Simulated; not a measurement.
# How long does CCSD(T) take for LiGaCl3?

LiGaCl3 has 5 atoms, and is taken here with a charge of +1 and with spin multiplicity 1. A run at the CCSD(T)/def2-TZVPPD level (229 basis functions) took 2.0 min, on 4 threads of an Arm Neoverse V1. Every run below took under five minutes.

Neighbour distances: Ga–Cl 2.06 to 2.16 Å, Li–Cl 2.59 Å. Single points, run with an electronic-structure code. Settings: def2-TZVPPD (229 functions). Each run used 4 threads of an Arm Neoverse V1.
- PBE-D4: 2.5 s; energy −3312.11440 hartree
- r²SCAN-D4: 6.0 s; energy −3312.88852 hartree
- B3LYP-D4: 4.8 s; energy −3313.09259 hartree
- PBE0-D4: 7.0 s; energy −3312.26953 hartree, HOMO–LUMO gap 7.27 eV
- ωB97M-V: 13 s; energy −3312.81679 hartree
- CCSD(T) (24 frozen orbitals): 2.0 min; energy −3310.13167 hartree, correlation energy −0.88715 hartree

On like hardware and at like settings, r²SCAN-D4 took about 2.4 times as long as PBE-D4, ωB97M-V about 5.2 times and CCSD(T) about 48 times.

The CCSD(T) run was launched with `dft run in.yaml --threads 4 --pin off --events-out ev --progress --plain --max-ram 9574MiB`.

Each time is the wall time of a single run on a shared host, where other jobs can slow it. The times of the program are those of a development build of December 2026. Unless noted, its times include a search for a lower state from other starts. The results hold for the settings shown, and need not be converged.
